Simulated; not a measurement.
# Timings for Li2Cu4Br: PBE and r²SCAN

The system is a crystal of composition Li2Cu4Br. A run at the r²SCAN level (7 atoms, 8×8×6 k mesh) finished in 4.8 min, on 1 thread of an Intel Xeon 6975P-C (Granite Rapids). Every run below took under five minutes.

Cell: 7 atoms, space group Cm, edges of 4.823, 4.823 and 7.355 Å, angles of 103.4°, 103.4° and 58.7°, 20.13 Å³ per atom. Single points with forces, stress, bands on a path, DOS, Bader charges and populations, run with an electronic-structure code. Settings: an 8×8×6 k mesh; no spin polarisation. Each run used 1 thread of an Intel Xeon 6975P-C (Granite Rapids).
- PBE (plane waves to 420 eV with PAW; also fields on a grid): 3.5 min; no gap, pressure 0.0 GPa, largest force 0.005 eV/Å
- r²SCAN (plane waves to 500 eV with PAW): 4.8 min; no gap, pressure −1.9 GPa, largest force 0.197 eV/Å

No cost ratio is given, since the runs differ in settings.

The r²SCAN run was launched with `dft run input.yaml --threads 1 --pin off --max-ram 2560MiB --backend cpu --events-out ev --progress --plain --runs-dir out`.

Times are wall-clock times, each measured once on a shared host, where other jobs can slow it. The times of the program are those of a development build of December 2026. The results hold for the settings shown, and need not be converged.
